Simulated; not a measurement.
The cost of calculations on Nb2S

Nb2S has 3 atoms, and is taken here as neutral and with spin multiplicity 1. A run at the PBE0-D4/def2-TZVP level (117 basis functions) took 1.4 s, on 4 threads of an Arm Neoverse V2. Every run below took under ten seconds.

Neighbour distances: Nb–Nb 2.19 Å, Nb–S 2.31 Å. Single points, run with an electronic-structure code. Settings: def2-TZVP (117 functions); core potential. Hardware for each run: 4 threads of an Arm Neoverse V2.

Method     Energy (hartree)  HOMO–LUMO gap (eV)  Wall time  Notes
PBE-D4     −512.02834        1.06                1.1 s      no search from other starts; started from an earlier run
r²SCAN-D4  −512.15474        1.36                2.5 s      no search from other starts; started from an earlier run
PBE0-D4    −511.95713        2.71                1.4 s

No ratio to PBE-D4 is drawn for r²SCAN-D4 or PBE0-D4, because of different settings or a start from an earlier run.

The PBE0-D4 run was launched with:
    dft run in.yaml --threads 4 --pin off --events-out ev --progress --plain --max-ram 3916MiB

Times are wall-clock times, each measured once on a shared host, where other jobs can slow it. The program was a development build of December 2026, and later builds may differ in speed. Unless noted, its times include a search for a lower state from other starts. The results hold for the settings shown, and need not be converged.
